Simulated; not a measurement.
# The cost of calculations on CHBSi

CHBSi has 4 atoms, and is taken here with a charge of +1 and with spin multiplicity 2. A run at the BCCD/6-31G level (33 basis functions) took 1.3 s, on 1 thread of an Arm Neoverse N1. Every run below took under five minutes.

Neighbour distances: Si–C 1.80 Å, B–Si 1.83 Å, B–H 1.18 Å. Single points, computed with an electronic-structure code. Hardware for each run: 1 thread of an Arm Neoverse N1.

| Method | Basis | Energy (hartree) | Correlation energy (hartree) | Wall time | Notes |
| --- | --- | --- | --- | --- | --- |
| PBE | cc-pVDZ (51 functions) | −352.18985 | – | 20 s | unrestricted |
| B97M-V | cc-pVDZ (51 functions) | −352.37051 | – | 78 s | unrestricted |
| r²SCAN | cc-pVDZ (51 functions) | −352.36376 | – | 69 s | unrestricted |
| HF | cc-pVDZ (51 functions) | −351.54331 | – | 5.5 s | unrestricted |
| B3LYP | cc-pVDZ (51 functions) | −352.44645 | – | 13 s | unrestricted |
| PBE0 | cc-pVDZ (51 functions) | −352.21449 | – | 16 s | unrestricted |
| ωB97M-V | cc-pVDZ (51 functions) | −352.37203 | – | 55 s | unrestricted |
| B2PLYP | cc-pVDZ (51 functions) | −352.22100 | – | 18 s | 7 frozen orbitals; unrestricted |
| RPA@PBE | cc-pVDZ (51 functions) | −351.92139 | −0.48828 | 19 s | 7 frozen orbitals; unrestricted |
| SC-NEVPT2(9,9) | cc-pVDZ (51 functions) | −351.73827 | – | 67 s | frozen core; restricted open-shell |
| BCCD | 6-31G (33 functions) | −351.60208 | −0.20334 | 1.3 s | 7 frozen orbitals; restricted open-shell; no search from other starts |

No ratio to PBE/cc-pVDZ is drawn for the higher levels, because of different settings or searches for a lower state. ⟨S²⟩ of the unrestricted determinant reaches 2.53, against 0.75 for a pure spin state. The T1 diagnostic reaches 0.063, so coupled cluster is less dependable here than usual.

The BCCD/6-31G run was launched with `dft run in.yaml --threads 1 --pin off --events-out ev --progress --plain --max-ram 2393MiB`.

Each time is the wall time of a single run on a host shared with other jobs, which makes it rough. The program was a development build of December 2026, and later builds may differ in speed. Unless noted, its times include a search for a lower state from other starts. The results hold for the settings shown, and need not be converged.
